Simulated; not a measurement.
# The cost of calculations on C2H4OSi

C2H4OSi (SMILES C=[SiH]C=O) has 8 atoms, and is taken here as neutral and with spin multiplicity 1. A run at the CCSD(T)/def2-TZVPP level (191 basis functions) needed 41 s, on 2 threads of an Arm Neoverse V2. Every run below took under a minute.

Neighbour distances: Si–C 1.70 to 1.90 Å, C–O 1.21 Å, Si–H 1.48 Å, C–H 1.08 to 1.11 Å. Single points, computed with an electronic-structure code. Settings: def2-TZVPP (191 functions). Each one ran with 2 threads of an Arm Neoverse V2.

| Method | Energy (hartree) | Correlation energy (hartree) | HOMO–LUMO gap (eV) | Wall time | Notes |
| --- | --- | --- | --- | --- | --- |
| PBE-D4 | −443.00485 | – | – | 1.6 s |  |
| r²SCAN-D4 | −443.21731 | – | – | 3.5 s |  |
| B3LYP-D4 | −443.36361 | – | – | 2.6 s |  |
| PBE0-D4 | −443.02985 | – | 4.55 | 2.3 s |  |
| ωB97M-V | −443.24582 | – | – | 7.5 s |  |
| CCSD(T) | −442.57809 | −0.73047 | – | 41 s | 8 frozen orbitals |

With matching settings and hardware, r²SCAN-D4 took about 2.2 times as long as PBE-D4, ωB97M-V about 4.7 times and CCSD(T) about 26 times.

The CCSD(T) run was launched with `dft run in.yaml --threads 2 --pin off --events-out ev --progress --plain --max-ram 4352MiB`.

Times are wall-clock times, each measured once on a shared host, where other jobs can slow it. The times of the program are those of a development build of December 2026. Unless noted, its times include a search for a lower state from other starts. Results belong to these settings; their convergence is not shown here.
